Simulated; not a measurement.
How long does RPA@PBE take for Nb2S2?

Nb2S2 has 4 atoms, and is taken here as neutral and with spin multiplicity 1. A run at the RPA@PBE/def2-TZVP level (154 basis functions) took 8.5 s, on 4 threads of an Arm Neoverse V1, building on an earlier run. Every run below took under ten seconds.

Neighbour distances: Nb–Nb 2.23 Å, Nb–S 2.38 Å. Single points, run with an electronic-structure code. Settings: no search from other starts. Each run used 4 threads of an Arm Neoverse V1.

Method     Basis                      Energy (hartree)  Correlation energy (hartree)  HOMO–LUMO gap (eV)  Wall time  Notes
PBE-D4     def2-TZVP (154 functions)  −910.17941        –                             1.27                2.7 s      core potential; started from an earlier run; also forces
revPBE-D4  def2-TZVP (154 functions)  −910.43157        –                             1.30                2.6 s      core potential; started from an earlier run
B97M-V     def2-TZVP (154 functions)  −910.25256        –                             1.43                8.5 s      core potential; started from an earlier run
r²SCAN-D4  def2-TZVP (154 functions)  −910.45273        –                             1.63                5.5 s      core potential; started from an earlier run
HF         STO-3G (72 functions)      −8218.41204       –                             8.12                3.2 s
HSE06-D4   def2-TZVP (154 functions)  −910.12604        –                             2.07                3.0 s      core potential; started from an earlier run
LC-ωPBE    def2-TZVP (154 functions)  −910.14778        –                             6.43                8.0 s      core potential; started from an earlier run
PBE0-D4    def2-TZVP (154 functions)  −910.13980        –                             2.79                3.2 s      core potential; started from an earlier run
MP2        def2-TZVP (154 functions)  −908.99552        −1.17589                      –                   7.0 s      10 frozen orbitals; core potential; started from an earlier run
RPA@PBE    def2-TZVP (154 functions)  −909.41135        −1.67308                      –                   8.5 s      10 frozen orbitals; core potential; started from an earlier run

No ratio to PBE-D4/def2-TZVP is drawn for the higher levels, since the runs differ in settings.

The RPA@PBE/def2-TZVP run was launched with:
    dft run in.yaml --threads 4 --pin off --events-out ev --progress --plain --max-ram 3916MiB

Each time is the wall time of a single run on a host shared with other jobs, which makes it rough. The program was a development build of December 2026, and later builds may differ in speed. The results hold for the settings shown, and need not be converged.
